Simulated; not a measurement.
# What PBEsol and r²SCAN cost for InBi3P12

The system is a crystal of composition InBi3P12. A relaxation of cell and atoms at the r²SCAN level (16 atoms, 6×6×6 k mesh) needed 3.5 min, on 2 threads of an AMD EPYC 9R45 (Zen 5). Every run below took under ten minutes.

Starting cell: 16 atoms, space group R3m, edges of 7.441, 7.441 and 8.901 Å, angles of 65.3°, 65.3° and 60°, 23.36 Å³ per atom. Relaxation of cell and atoms, computed with an electronic-structure code. Settings: plane waves to 500 eV with PAW; a 6×6×6 k mesh; no spin polarisation. r²SCAN took 3.5 min on 2 threads of an AMD EPYC 9R45 (Zen 5). Result: relaxed volume 23.07 Å³/atom, no gap.

Starting cell: 16 atoms, space group R3m, edges of 7.416, 7.416 and 8.552 Å, angles of 64.3°, 64.3° and 60°, 22.03 Å³ per atom. Relaxation of cell and atoms, run with an electronic-structure code. Settings: plane waves to 420 eV with PAW; a 6×6×6 k mesh; no spin polarisation. PBEsol took 6.2 min on 2 threads of an Arm Neoverse V2. Result: relaxed volume 21.94 Å³/atom, no gap.

The r²SCAN run was launched with `dft run input.yaml --threads 2 --pin off --max-ram 5120MiB --backend cpu --events-out ev --progress --plain --runs-dir out`.

Times are wall-clock times, each measured once on a shared host, where other jobs can slow it. The program was a development build of December 2026, and later builds may differ in speed. Results belong to these settings; their convergence is not shown here.
